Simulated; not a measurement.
What PBE and CCSDT(Q) cost for CoNH2

CoNH2 has 4 atoms, and is taken here with a charge of +1 and with spin multiplicity 4, which need not be its ground state. A run at the CCSDT(Q)/def2-SVP level (55 basis functions) took 18 s, on one NVIDIA H100 GPU and 2 threads of an AMD EPYC 7R13 (Zen 3). Every run below took under five minutes.

Neighbour distances: Co–N 1.81 Å, N–H 1.02 Å. Single points, computed with an electronic-structure code. Settings: def2-SVP (55 functions); unrestricted.

Method    Energy (hartree)  Correlation energy (hartree)  Wall time  Hardware                                            Notes
PBE       −1437.88191       –                             17 s       1 thread, AMD EPYC 7R13 (Zen 3)
r²SCAN    −1438.14588       –                             19 s       1 thread, AMD EPYC 7R13 (Zen 3)
HF        −1436.51222       –                             7.5 s      1 thread, AMD EPYC 7R13 (Zen 3)
B3LYP     −1438.22565       –                             13 s       1 thread, AMD EPYC 7R13 (Zen 3)
PBE0      −1437.89346       –                             7.0 s      1 thread, AMD EPYC 7R13 (Zen 3)
ωB97M-V   −1438.08096       –                             25 s       1 thread, AMD EPYC 7R13 (Zen 3)
B2PLYP    −1437.81579       –                             16 s       1 thread, AMD EPYC 7R13 (Zen 3)                     10 frozen orbitals
RPA@PBE   −1437.02458       −0.59788                      23 s       1 thread, AMD EPYC 7R13 (Zen 3)                     10 frozen orbitals
CCSD(T)   −1436.86859       −0.35637                      85 s       1 thread, AMD EPYC 7R13 (Zen 3)                     10 frozen orbitals
CCSDT(Q)  −1436.87279       −0.36057                      18 s       1 × NVIDIA H100 + 2 threads, AMD EPYC 7R13 (Zen 3)  10 frozen orbitals

No ratio to PBE is drawn for the higher levels, because of different hardware or searches for a lower state. CCSDT(Q) lies 4.20 millihartree below CCSD(T). The T1 diagnostic reaches 0.072, so coupled cluster is less dependable here than usual.

The CCSDT(Q) run was launched with:
    dft run in.yaml --threads 2 --pin off --events-out ev --progress --plain --max-ram 24576MiB --backend cuda --devices 0, --max-vram 18GiB

Times are wall-clock times, each measured once on a shared host, where other jobs can slow it. Other jobs may have used the GPU too. The times of the program are those of a development build of December 2026. Unless noted, its times include a search for a lower state from other starts. The results hold for the settings shown, and need not be converged.
